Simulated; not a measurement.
# How long does r²SCAN take for CdZn2N2?

The system is a crystal of composition CdZn2N2. A run at the r²SCAN level (5 atoms, 12×12×4 k mesh) finished in 32 s, on 1 thread of an Intel Xeon Platinum 8375C (Ice Lake). Every run below took under five minutes.

Starting cell: 5 atoms, space group P3m1, edges of 3.011, 3.011 and 9.531 Å, angles of 90°, 90° and 120°, 14.97 Å³ per atom. Relaxation of cell and atoms, run with an electronic-structure code. Settings: plane waves to 420 eV with PAW; a 6×6×2 k mesh; no spin polarisation. PBE took 67 s on 1 thread of an Intel Xeon Platinum 8375C (Ice Lake). Result: relaxed volume 22.55 Å³/atom, no gap.

Another cell: 5 atoms, space group P3m1, edges of 2.951, 2.951 and 15.014 Å, angles of 90°, 90° and 120°, 22.64 Å³ per atom. Single point with forces and stress, run with an electronic-structure code. Settings: plane waves to 500 eV with PAW; a 12×12×4 k mesh; no spin polarisation. r²SCAN took 32 s on 1 thread of an Intel Xeon Platinum 8375C (Ice Lake). Result: no gap, pressure −2.4 GPa, largest force 1.268 eV/Å.

The forces show that the atoms are well away from equilibrium.

The r²SCAN run was launched with `dft run input.yaml --threads 1 --pin off --max-ram 2560MiB --backend cpu --events-out ev --progress --plain --runs-dir out`.

Times are wall-clock times, each measured once on a shared host, where other jobs can slow it. The times of the program are those of a development build of December 2026. The results hold for the settings shown, and need not be converged.
